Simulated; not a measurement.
# How long does r²SCAN take for SiNH4O?

SiNH4O (SMILES O.[NH][SiH]) has 7 atoms, and is taken here as neutral and with spin multiplicity 2. A run at the r²SCAN-D4/def2-SVP level (66 basis functions) needed 2.5 s, on 1 thread of an Arm Neoverse V2. Every run below took under ten seconds.

Neighbour distances: Si–N 1.62 Å, Si–H 1.46 Å, O–H 0.96 to 0.97 Å, N–H 1.01 Å. No bond of normal length joins SiNH2 and H2O, which come within 1.86 Å. Single points, run with an electronic-structure code. Settings: unrestricted. Hardware for each run: 1 thread of an Arm Neoverse V2.
- r²SCAN-D4 (def2-SVP, 66 functions; no search from other starts): 2.5 s; energy −421.50169 hartree
- HF (STO-3G, 23 functions): 0.20 s; energy −415.35543 hartree

No cost ratio is given, since the runs differ in settings. ⟨S²⟩ of the unrestricted determinant reaches 0.97, against 0.75 for a pure spin state.

The r²SCAN-D4/def2-SVP run was launched with `dft run input.yaml --threads 1 --pin off --max-ram 2610MiB --events-out events.jsonl --progress --plain --runs-dir runs`.

Times are wall-clock times, each measured once on a host shared with other jobs, which makes it rough. The times of the program are those of a development build of December 2026. Unless noted, its times include a search for a lower state from other starts. Results belong to these settings; their convergence is not shown here.
